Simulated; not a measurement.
# What LDA and CCSD(T) cost for In2H2Br2F2

In2H2Br2F2 (SMILES [F][InH-]1[Br+][InH-]([F])[Br+]1) has 8 atoms, and is taken here as neutral and with spin multiplicity 1. A run at the CCSD(T)/def2-SVP level (154 basis functions) needed 2.2 min, on 4 threads of an Arm Neoverse N1.

Neighbour distances: In–Br 2.66 Å, In–F 1.93 Å, In–H 1.69 Å. Single points, run with an electronic-structure code. Settings: core potential. Each run used 4 threads of an Arm Neoverse N1.

| Method | Basis | Energy (hartree) | Correlation energy (hartree) | HOMO–LUMO gap (eV) | Dipole (D) | Wall time | Notes |
| --- | --- | --- | --- | --- | --- | --- | --- |
| LDA | def2-TZVPP (286 functions) | −5720.72922 | – | 5.11 | – | 4.3 s |  |
| BLYP-D4 | def2-TZVPP (286 functions) | −5729.71493 | – | 5.10 | – | 9.0 s |  |
| B97M-V | def2-TZVPP (286 functions) | −5728.76960 | – | 5.93 | – | 31 s |  |
| r²SCAN-D4 | def2-TZVPP (286 functions) | −5729.79591 | – | 5.89 | 4.70 | 19 s | also forces |
| HSE06-D4 | def2-TZVPP (286 functions) | −5728.97356 | – | 6.71 | – | 19 s |  |
| PBE0-D4 | def2-TZVPP (286 functions) | −5728.97571 | – | 7.48 | – | 17 s |  |
| ωB97X-V | def2-TZVPP (286 functions) | −5729.17905 | – | 11.89 | – | 37 s |  |
| B2PLYP | def2-TZVPP (286 functions) | −5728.45541 | – | – | – | 28 s | 28 frozen orbitals |
| MP2 | def2-TZVPP (286 functions) | −5725.21209 | −1.62793 | – | – | 20 s | 28 frozen orbitals |
| RPA@PBE | def2-TZVPP (286 functions) | −5725.84531 | −2.37810 | – | – | 26 s | 28 frozen orbitals |
| CCSD(T) | def2-SVP (154 functions) | −5723.73730 | −1.06076 | – | – | 2.2 min | 28 frozen orbitals |

At the same numerical settings on the same kind of machine, B2PLYP/def2-TZVPP took about 6.6 times as long as LDA/def2-TZVPP, MP2/def2-TZVPP about 4.7 times and RPA@PBE/def2-TZVPP about 6.0 times. No ratio to LDA/def2-TZVPP is drawn for r²SCAN-D4/def2-TZVPP or CCSD(T)/def2-SVP, since the runs differ in settings.

The CCSD(T)/def2-SVP run was launched with `dft run in.yaml --threads 4 --pin off --events-out ev --progress --plain --max-ram 10444MiB`.

Each time is the wall time of a single run on a host shared with other jobs, which makes it rough. The program was a development build of December 2026, and later builds may differ in speed. Unless noted, its times include a search for a lower state from other starts. The results hold for the settings shown, and need not be converged.
